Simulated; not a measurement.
C2H3CuN at 11 levels of theory: results, times and hardware

C2H3CuN has 7 atoms, and is taken here with a charge of +1 and with spin multiplicity 1. A run at the CCSD(T)/def2-TZVPPD level (229 basis functions) took 24 s, on 4 threads of an Intel Xeon 6975P-C (Granite Rapids). Every run below took under a minute.

Neighbour distances: Cu–N 1.86 Å, C–N 1.15 Å, C–C 1.44 Å, C–H 1.09 Å. Single points, run with an electronic-structure code. Hardware for each run: 4 threads of an Intel Xeon 6975P-C (Granite Rapids).

Method     Basis                        Energy (hartree)  Correlation energy (hartree)  HOMO–LUMO gap (eV)  Wall time  Notes
BLYP-D4    def2-TZVPPD (229 functions)  −1773.16672       –                             –                   1.4 s
PBE-D4     def2-TZVPPD (229 functions)  −1772.69329       –                             –                   1.7 s
B97M-V     def2-TZVPPD (229 functions)  −1772.75253       –                             –                   3.7 s
r²SCAN-D4  def2-TZVPPD (229 functions)  −1773.00745       –                             –                   1.8 s
HF         STO-3G (36 functions)        −1750.45258       –                             –                   2.7 s
HSE06-D4   def2-TZVPPD (229 functions)  −1772.69246       –                             –                   1.6 s
PBE0-D4    def2-TZVPPD (229 functions)  −1772.70245       –                             5.99                1.7 s
ωB97M-V    def2-TZVPPD (229 functions)  −1772.96635       –                             –                   3.8 s
B2PLYP     def2-TZVPPD (229 functions)  −1772.72256       –                             –                   3.1 s      12 frozen orbitals
MP2        def2-QZVPPD (388 functions)  −1771.82490       −1.04701                      –                   10 s       12 frozen orbitals
CCSD(T)    def2-TZVPPD (229 functions)  −1771.71217       −0.97995                      –                   24 s       12 frozen orbitals

On like hardware and at like settings, ωB97M-V/def2-TZVPPD took about 2.3 times as long as PBE-D4/def2-TZVPPD, B2PLYP/def2-TZVPPD about 1.9 times and CCSD(T)/def2-TZVPPD about 14 times. No ratio to PBE-D4/def2-TZVPPD is drawn for MP2/def2-QZVPPD, since the runs differ in settings.

The CCSD(T)/def2-TZVPPD run was launched with:
    dft run in.yaml --threads 4 --pin off --events-out ev --progress --plain --max-ram 9574MiB

Each time is the wall time of a single run on a host shared with other jobs, which makes it rough. The program was a development build of December 2026, and later builds may differ in speed. Unless noted, its times include a search for a lower state from other starts. The results hold for the settings shown, and need not be converged.
